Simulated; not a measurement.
# Ti2SCl6: results and run times by method

Ti2SCl6 has 9 atoms, and is taken here as neutral and with spin multiplicity 1. A run at the RPA@PBE/def2-SVP level (188 basis functions) needed 4.0 s, on 4 threads of an Intel Xeon 6975P-C (Granite Rapids), building on an earlier run.

Neighbour distances: Ti–Ti 3.52 Å, Ti–Cl 2.16 to 2.17 Å, Ti–S 2.26 Å. Single points, computed with an electronic-structure code. Settings: no search from other starts; started from an earlier run. Each one ran with 4 threads of an Intel Xeon 6975P-C (Granite Rapids).
- PBE-D4 (def2-SVP, 188 functions): 1.9 s; energy −4855.94366 hartree, HOMO–LUMO gap 2.61 eV
- r²SCAN-D4 (def2-TZVP, 349 functions): 9.0 s; energy −4858.71528 hartree, HOMO–LUMO gap 2.94 eV
- PBE0-D4 (def2-SVP, 188 functions): 3.7 s; energy −4856.18909 hartree, HOMO–LUMO gap 4.44 eV
- B2PLYP (def2-TZVP, 349 functions; 45 frozen orbitals): 17 s; energy −4857.69068 hartree
- MP2 (def2-SVP, 188 functions; 45 frozen orbitals): 3.7 s; energy −4852.14157 hartree, correlation energy −1.59674 hartree
- RPA@PBE (def2-SVP, 188 functions; 45 frozen orbitals): 4.0 s; energy −4852.84255 hartree, correlation energy −2.46864 hartree

No ratio to PBE-D4/def2-SVP is drawn for the higher levels, because of different settings or a start from an earlier run.

The RPA@PBE/def2-SVP run was launched with `dft run in.yaml --threads 4 --pin off --events-out ev --progress --plain --max-ram 8704MiB`.

Each time is the wall time of a single run on a host shared with other jobs, which makes it rough. The program was a development build of December 2026, and later builds may differ in speed. Results belong to these settings; their convergence is not shown here.
